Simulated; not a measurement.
# Timings for Ag2HgGeTe4: PBE and r²SCAN

The system is a crystal of composition Ag2HgGeTe4. A run at the r²SCAN level (8 atoms, 6×6×6 k mesh) took 44 s, on 2 threads of an Intel Xeon Platinum 8488C (Sapphire Rapids). Every run below took under five minutes.

Cell: 8 atoms, space group I-4, edges of 7.751 Å, angles of 131.1°, 131.1° and 71.7°, 32.34 Å³ per atom. Single points with forces and stress, run with an electronic-structure code. Settings: a 6×6×6 k mesh; no spin polarisation. Each one ran with 2 threads of an Intel Xeon Platinum 8488C (Sapphire Rapids).

| Method | Basis | Gap (eV) | Pressure (GPa) | Largest force (eV/Å) | Wall time | Notes |
| --- | --- | --- | --- | --- | --- | --- |
| PBE | PAW, 420 eV | 0.02 | 1.3 | 0.167 | 32 s | also bands on a path |
| r²SCAN | PAW, 500 eV | 0.09 | 0.0 | 0.002 | 44 s |  |

No cost ratio is given, since the runs differ in settings.

Starting cell: 8 atoms, space group I-4, edges of 7.691 Å, angles of 131.4°, 131.4° and 71.1°, 31.28 Å³ per atom. Relaxation of cell and atoms, computed with an electronic-structure code. Settings: plane waves to 500 eV with PAW; a 6×6×6 k mesh; no spin polarisation. r²SCAN+rVV10 took 3.2 min on 4 threads of an Arm Neoverse V2. Result: relaxed volume 31.68 Å³/atom, gap 0.10 eV.

The r²SCAN run was launched with `dft run input.yaml --threads 2 --pin off --max-ram 3686MiB --backend cpu --events-out ev --progress --plain --runs-dir out`.

Times are wall-clock times, each measured once on a shared host, where other jobs can slow it. The program was a development build of December 2026, and later builds may differ in speed. Gaps are read on the k mesh, which can miss the band edges. The results hold for the settings shown, and need not be converged.
